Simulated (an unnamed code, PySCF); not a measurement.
# The cost of calculations on CH7AlClSi

CH7AlClSi (SMILES [SiH3][CH2][AlH2-][Cl]) has 11 atoms, and is taken here with a charge of −1 and with spin multiplicity 1. A run at the ωB97M-V/def2-QZVPD level (525 basis functions) finished in 42 s in the unnamed code, on 4 threads of an Arm Neoverse V1.

Neighbour distances include: Al–Cl 2.26 Å, Si–C 1.85 Å, Al–C 2.02 Å, Si–H 1.50 to 1.51 Å. Single point, computed with PySCF 2.14.0 (with in-house routines). Settings: ma-def2-TZVP (200 functions); density fitting; ωB97X-D3(BJ). Result: energy −1034.72021 hartree, HOMO–LUMO gap 8.78 eV.

Another geometry was used too. Neighbour distances include: Al–Cl 2.09 Å, Si–C 1.87 Å, Al–C 2.06 Å, Si–H 1.47 to 1.49 Å. Single point with forces, computed with the unnamed code. Settings: def2-QZVPD (525 functions). ωB97M-V took 42 s on 4 threads of an Arm Neoverse V1. Result: energy −1034.54876 hartree, HOMO–LUMO gap 8.17 eV.

The ωB97M-V/def2-QZVPD run was launched with `dft run input.yaml --threads 4 --pin off --max-ram 10800MiB --backend cpu --events-out ev --progress --plain --runs-dir out`.

Each time is the wall time of a single run on a shared host, where other jobs can slow it. The times of the unnamed code are those of a development build of December 2026. Unless noted, its times include a search for a lower state from other starts. Results belong to these settings; their convergence is not shown here.
